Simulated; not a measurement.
# CH4AlNS at 6 levels of theory: results, times and hardware

CH4AlNS has 8 atoms, and is taken here as neutral and with spin multiplicity 1. A run at the CCSD(T)/def2-TZVPP level (202 basis functions) finished in 62 s, on 2 threads of an Arm Neoverse V2. Every run below took under five minutes.

Neighbour distances include: Al–S 2.31 Å, C–S 1.80 Å, Al–N 1.75 Å, Al–C 1.77 Å. Single points, run with an electronic-structure code. Settings: def2-TZVPP (202 functions). Each one ran with 2 threads of an Arm Neoverse V2.
- PBE-D4: 2.5 s; energy −735.48855 hartree
- r²SCAN-D4: 5.5 s; energy −735.80174 hartree
- B3LYP-D4: 3.0 s; energy −735.95793 hartree
- PBE0-D4: 3.5 s; energy −735.54669 hartree, HOMO–LUMO gap 4.11 eV
- ωB97M-V: 11 s; energy −735.82857 hartree
- CCSD(T) (12 frozen orbitals): 62 s; energy −734.80114 hartree, correlation energy −0.69793 hartree

At the same numerical settings on the same kind of machine, r²SCAN-D4 took about 2.2 times as long as PBE-D4, ωB97M-V about 4.3 times and CCSD(T) about 25 times.

The CCSD(T) run was launched with `dft run in.yaml --threads 2 --pin off --events-out ev --progress --plain --max-ram 4352MiB`.

Each time is the wall time of a single run on a host shared with other jobs, which makes it rough. The program was a development build of December 2026, and later builds may differ in speed. Unless noted, its times include a search for a lower state from other starts. Results belong to these settings; their convergence is not shown here.
